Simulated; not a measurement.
# Be7H24O7: results and run times by method

Be7H24O7 has 38 atoms, and is taken here as neutral and with spin multiplicity 1. A run at the MP2/def2-SVP level (281 basis functions) finished in 12 s, on 4 threads of an AMD EPYC 7B13 (Zen 3), building on an earlier run.

Neighbour distances include: Be–O 1.61 to 1.91 Å, Be–Be 2.22 to 2.24 Å, O–H 0.97 to 1.07 Å, Be–H 1.36 to 1.56 Å. No bond of normal length joins Be7H20O7, H, H2 and H, which come within 0.80 Å. Single points, run with an electronic-structure code. Settings: no search from other starts. Each run used 4 threads of an AMD EPYC 7B13 (Zen 3).

| Method | Basis | Energy (hartree) | Correlation energy (hartree) | HOMO–LUMO gap (eV) | Dipole (D) | Wall time | Notes |
| --- | --- | --- | --- | --- | --- | --- | --- |
| BLYP-D4 | def2-TZVP (494 functions) | −644.70721 | – | 4.61 | – | 13 s | started from an earlier run |
| PBE-D4 | def2-TZVP (494 functions) | −644.01491 | – | 4.61 | – | 13 s | started from an earlier run |
| r²SCAN-D4 | def2-TZVP (494 functions) | −644.50693 | – | 5.32 | – | 20 s | started from an earlier run |
| HF | 6-31G (174 functions) | −640.57027 | – | 13.70 | – | 3.1 s |  |
| B3LYP-D4 | 6-31G (174 functions) | −644.57405 | – | 6.49 | – | 6.0 s |  |
| PBE0-D4 | def2-TZVP (494 functions) | −644.07684 | – | 6.77 | 3.20 | 36 s | started from an earlier run; also forces |
| r²SCAN0-D4 | def2-TZVP (494 functions) | −644.42833 | – | 7.22 | – | 31 s | started from an earlier run |
| MP2 | def2-SVP (281 functions) | −642.07279 | −1.82447 | – | – | 12 s | 7 frozen orbitals; started from an earlier run |

At the same numerical settings on the same kind of machine, B3LYP-D4/6-31G took about 1.9 times as long as HF/6-31G. No ratio to HF/6-31G is drawn for PBE0-D4/def2-TZVP, r²SCAN0-D4/def2-TZVP or MP2/def2-SVP, since the runs differ in settings.

The MP2/def2-SVP run was launched with `dft run in.yaml --threads 4 --pin off --events-out ev --progress --plain --max-ram 6963MiB`.

Each time is the wall time of a single run on a host shared with other jobs, which makes it rough. The program was a development build of December 2026, and later builds may differ in speed. The results hold for the settings shown, and need not be converged.
